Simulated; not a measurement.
# Si2H4O3: results and run times by method

Si2H4O3 has 9 atoms, and is taken here as neutral and with spin multiplicity 1. A run at the CCSD(T)/def2-TZVPP level (233 basis functions) took 96 s, on 4 threads of an Arm Neoverse V2. Every run below took under five minutes.

Neighbour distances: Si–Si 2.37 Å, Si–O 1.62 to 1.67 Å, Si–H 1.47 to 1.48 Å, O–H 0.96 Å. Single points, run with an electronic-structure code. Each run used 4 threads of an Arm Neoverse V2.

| Method | Basis | Energy (hartree) | Correlation energy (hartree) | HOMO–LUMO gap (eV) | Dipole (D) | Wall time | Notes |
| --- | --- | --- | --- | --- | --- | --- | --- |
| BLYP-D4 | def2-TZVPP (233 functions) | −807.37316 | – | 6.53 | – | 1.6 s |  |
| PBE | def2-TZVPP (233 functions) | −806.85470 | – | – | – | 1.6 s |  |
| B97M-V | def2-TZVPP (233 functions) | −807.18486 | – | 7.12 | – | 7.5 s |  |
| r²SCAN-D4 | def2-TZVPP (233 functions) | −807.24552 | – | 7.26 | 1.31 | 3.8 s | also forces |
| HSE06-D4 | def2-TZVPP (233 functions) | −806.89704 | – | 8.04 | – | 2.7 s |  |
| PBE0-D4 | def2-TZVPP (233 functions) | −806.92029 | – | 8.82 | – | 2.5 s |  |
| ωB97X-V | def2-TZVPP (233 functions) | −807.23437 | – | 13.34 | – | 6.0 s |  |
| B2PLYP | def2-TZVPP (233 functions) | −807.02525 | – | – | – | 4.3 s | 13 frozen orbitals |
| MP2 | def2-QZVPP (431 functions) | −806.18498 | −1.01333 | – | – | 15 s | 13 frozen orbitals |
| RPA@PBE | def2-TZVPP (233 functions) | −806.54852 | −1.47890 | – | – | 4.3 s | 13 frozen orbitals |
| CCSD(T) | def2-TZVPP (233 functions) | −806.13430 | −0.99317 | – | – | 96 s | 13 frozen orbitals |

At the same numerical settings on the same kind of machine, B2PLYP/def2-TZVPP took about 2.8 times as long as PBE/def2-TZVPP, RPA@PBE/def2-TZVPP about 2.8 times and CCSD(T)/def2-TZVPP about 62 times. No ratio to PBE/def2-TZVPP is drawn for r²SCAN-D4/def2-TZVPP or MP2/def2-QZVPP, since the runs differ in settings.

The CCSD(T)/def2-TZVPP run was launched with `dft run in.yaml --threads 4 --pin off --events-out ev --progress --plain --max-ram 10444MiB`.

Each time is the wall time of a single run on a shared host, where other jobs can slow it. The times of the program are those of a development build of December 2026. Unless noted, its times include a search for a lower state from other starts. Results belong to these settings; their convergence is not shown here.
